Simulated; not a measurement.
# Cd3ZnSe3S at 2 levels of theory: results, times and hardware

The system is a crystal of composition Cd3ZnSe3S. A run at the r²SCAN level (8 atoms, 12×12×4 k mesh) took 2.8 min, on 1 thread of an Intel Xeon Platinum 8259CL (Cascade Lake). Every run below took under five minutes.

Cell: 8 atoms, space group P3m1, edges of 4.238, 4.238 and 14.023 Å, angles of 90°, 90° and 120°, 27.26 Å³ per atom. Single points with forces and stress, run with an electronic-structure code. Settings: no spin polarisation. Each run used 1 thread of an Intel Xeon Platinum 8259CL (Cascade Lake).

| Method | Basis | k mesh | Gap (eV) | Pressure (GPa) | Largest force (eV/Å) | Wall time |
| --- | --- | --- | --- | --- | --- | --- |
| PBE | PAW, 420 eV | 6×6×1 | 0.50 | 0.0 | 0.009 | 8.5 s |
| r²SCAN | PAW, 500 eV | 12×12×4 | 0.98 | −1.6 | 0.070 | 2.8 min |

No ratio is drawn from the two times, since the runs differ in settings.

The r²SCAN run was launched with `dft run input.yaml --threads 1 --pin off --max-ram 2560MiB --backend cpu --events-out ev --progress --plain --runs-dir out`.

Times are wall-clock times, each measured once on a shared host, where other jobs can slow it. The program was a development build of December 2026, and later builds may differ in speed. Gaps are read on the k mesh, which can miss the band edges. The results hold for the settings shown, and need not be converged.
